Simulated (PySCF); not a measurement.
What OPBE and PBE0 cost for C4H11BO2S

C4H11BO2S (SMILES CCSCCB(O)O) has 19 atoms, and is taken here as neutral and with spin multiplicity 1. An NMR calculation at the PBE0/pcSseg-1 level (198 basis functions) needed 27 s in PySCF, on 1 thread of an Arm Neoverse V2. Every run below took under a minute.

Neighbour distances include: C–S 1.83 Å, B–O 1.35 Å, C–C 1.52 to 1.53 Å, B–C 1.61 Å. NMR calculations with field gradients, run with PySCF 2.14.0 (with in-house routines). Settings: pcSseg-1 (198 functions); density fitting. Hardware for each run: 1 thread of an Arm Neoverse V2.

Method  Mean C shielding (ppm)  Mean H shielding (ppm)  HOMO–LUMO gap (eV)  Wall time  Notes
OPBE    164.6                   29.09                   5.64                24 s       continuum solvent, benzene
PBE0    164.1                   29.26                   7.68                27 s

No cost ratio is given, since the runs differ in settings.

Each time is the wall time of a single run on a shared host, where other jobs can slow it. The results hold for the settings shown, and need not be converged.
